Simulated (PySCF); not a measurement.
# What PBE0 and B3LYP cost for CHN2

CHN2 has 4 atoms, and is taken here with a charge of +1 and with spin multiplicity 1. A run at the B3LYP-D3(BJ)/def2-TZVP level (99 basis functions) finished in 1.8 s in PySCF, on 1 thread of an Arm Neoverse N1.

Neighbour distances: C–N 1.22 to 1.24 Å, N–H 1.04 Å. Single points, computed with PySCF 2.14.0 (with in-house routines). Settings: def2-TZVP (99 functions); density fitting.

| Method | Energy (hartree) | HOMO–LUMO gap (eV) | Wall time | Hardware |
| --- | --- | --- | --- | --- |
| B3LYP-D3(BJ) | −147.75420 | 2.29 | 1.8 s | 1 thread, Arm Neoverse N1 |
| PBE0-D3(BJ) | −147.57307 | 2.74 | 0.90 s | 1 thread, Arm Neoverse V1 |

No cost ratio is given, since the runs differ in hardware.

Times are wall-clock times, each measured once on a shared host, where other jobs can slow it. The results hold for the settings shown, and need not be converged.
